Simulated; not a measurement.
C4Mg: results and run times by method

C4Mg has 5 atoms, and is taken here with a charge of +1 and with spin multiplicity 2. A run at the PBE0-D4/def2-TZVP level (156 basis functions) took 12 s, on 4 threads of an Arm Neoverse V1, building on an earlier run. Every run below took under a minute.

Neighbour distances: Mg–C 2.06 Å, C–C 1.25 Å. Single points, run with an electronic-structure code. Settings: def2-TZVP (156 functions); unrestricted; no search from other starts; started from an earlier run. Each run used 4 threads of an Arm Neoverse V1.

Method      Energy (hartree)  Wall time  Notes
PBE-D4      −351.53362        25 s       also forces
r²SCAN-D4   −351.73852        24 s
BHLYP-D4    −351.74148        14 s
PBE0-D4     −351.53706        12 s
r²SCAN0-D4  −351.69415        12 s

No ratio to PBE-D4 is drawn for the higher levels, since the runs differ in settings. ⟨S²⟩ of the unrestricted determinant reaches 1.83, against 0.75 for a pure spin state.

The PBE0-D4 run was launched with:
    dft run in.yaml --threads 4 --pin off --events-out ev --progress --plain --max-ram 3916MiB

Times are wall-clock times, each measured once on a host shared with other jobs, which makes it rough. The program was a development build of December 2026, and later builds may differ in speed. The results hold for the settings shown, and need not be converged.
